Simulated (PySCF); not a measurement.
[The picture that belongs here is missing.]

The questions are on isotropic NMR shieldings of the H atoms. The computed structure is the end point of a PBE0-D3(BJ)/def2-SVP optimisation. No frequency run is at hand to confirm it as a minimum. Level of theory: GIAO ωB97X-D/pcSseg-1 NMR shielding, non-relativistic, gas phase (PySCF 2.14.0).

### Which H atom is the most shielded (lowest chemical shift)?

H12 (29.71 ppm).

### Which H atom is the least shielded (highest chemical shift)?

H17 (23.88 ppm).

### How wide is the range of H shifts?

5.83 ppm.

Give the isotropic NMR shieldings of the H atoms atom by atom.

```json
{"atom": "H11", "σ (ppm)": "29.26"}
{"atom": "H12", "σ (ppm)": "29.71"}
{"atom": "H13", "σ (ppm)": "29.48"}
{"atom": "H14", "σ (ppm)": "28.12"}
{"atom": "H15", "σ (ppm)": "27.90"}
{"atom": "H16", "σ (ppm)": "24.01"}
{"atom": "H17", "σ (ppm)": "23.88"}
{"atom": "H18", "σ (ppm)": "23.97"}
{"atom": "H19", "σ (ppm)": "23.89"}
{"atom": "H20", "σ (ppm)": "23.92"}
```

The wB97X-D/pcSseg-1 NMR shielding run behind this (20 atoms in its input) needed 50 s on one thread (processor not recorded).
